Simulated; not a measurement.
# How long does CCSD(T) take for C2H10N2Si?

C2H10N2Si (SMILES C[SiH2]C(N)N) has 15 atoms, and is taken here as neutral and with spin multiplicity 1. A run at the CCSD(T)/def2-SVP level (124 basis functions) needed 6.6 s, on 2 threads of an Intel Xeon 6975P-C (Granite Rapids).

Neighbour distances include: Si–C 1.88 to 1.91 Å, C–N 1.45 Å, Si–H 1.50 Å, N–H 1.02 Å. Single points, computed with an electronic-structure code. Each run used 2 threads of an Intel Xeon 6975P-C (Granite Rapids).
- MP2 (def2-TZVPP, 306 functions; 9 frozen orbitals): 5.7 s; energy −480.38594 hartree, correlation energy −0.91438 hartree
- CCSD(T) (def2-SVP, 124 functions; 9 frozen orbitals): 6.6 s; energy −479.97423 hartree, correlation energy −0.82377 hartree

No ratio is drawn from the two times, since the runs differ in settings.

Another geometry was used too. Neighbour distances include: Si–C 1.90 to 1.93 Å, C–N 1.45 to 1.47 Å, Si–H 1.46 to 1.47 Å, N–H 1.01 to 1.02 Å. Single point, run with an electronic-structure code. Settings: def2-SVP (124 functions); no search from other starts. r²SCAN-D4 took 1.4 s on 2 threads of an Intel Xeon 6975P-C (Granite Rapids). Result: energy −480.84401 hartree, HOMO–LUMO gap 6.04 eV.

The CCSD(T)/def2-SVP run was launched with `dft run input.yaml --threads 2 --pin off --max-ram 5220MiB --events-out events.jsonl --progress --plain --runs-dir runs`.

Each time is the wall time of a single run on a host shared with other jobs, which makes it rough. The times of the program are those of a development build of December 2026. Unless noted, its times include a search for a lower state from other starts. The results hold for the settings shown, and need not be converged.
